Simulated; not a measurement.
# CaIn15P15: results and run times by method

The system is a supercell of composition CaIn15P15 with a charge of +2 per cell. A run at the HSE06 level (31 atoms, 1×1×1 shifted k mesh) finished in 28 s, on 8 threads of an Intel Xeon 6975P-C (Granite Rapids), building on an earlier run. Every run below took under a minute.

Cell: 31 atoms, edges of 10.233 Å, angles of 109.5°, 26.61 Å³ per atom. Single points with forces, run with an electronic-structure code. Settings: a 1×1×1 shifted k mesh; no spin polarisation. Hardware for each run: 8 threads of an Intel Xeon 6975P-C (Granite Rapids).

| Method | Basis | Gap (eV) | Largest force (eV/Å) | Wall time | Notes |
| --- | --- | --- | --- | --- | --- |
| PBE | PAW (an earlier set), 550 eV | 1.07 | 0.022 | 4.1 s |  |
| r²SCAN | PAW (an earlier set), 500 eV | 1.21 | 0.167 | 4.4 s |  |
| HSE06 | PAW (an earlier set), 420 eV | – | 0.201 | 28 s | started from an earlier run; also populations and analysis of states |

No ratio to PBE is drawn for r²SCAN or HSE06, since the runs differ in settings. At one k point in this cell, the results of HSE06 may be off.

The HSE06 run was launched with `dft run input.yaml --threads 8 --pin off --max-ram 19783MiB --backend cpu --events-out ev --progress --plain --runs-dir out`.

Times are wall-clock times, each measured once on a host shared with other jobs, which makes it rough. The program was a development build of December 2026, and later builds may differ in speed. Gaps lie between the cell's highest filled and lowest empty level on the k mesh. The 1×1×1 mesh is coarse, and a denser one would cost more. The results hold for the settings shown, and need not be converged.
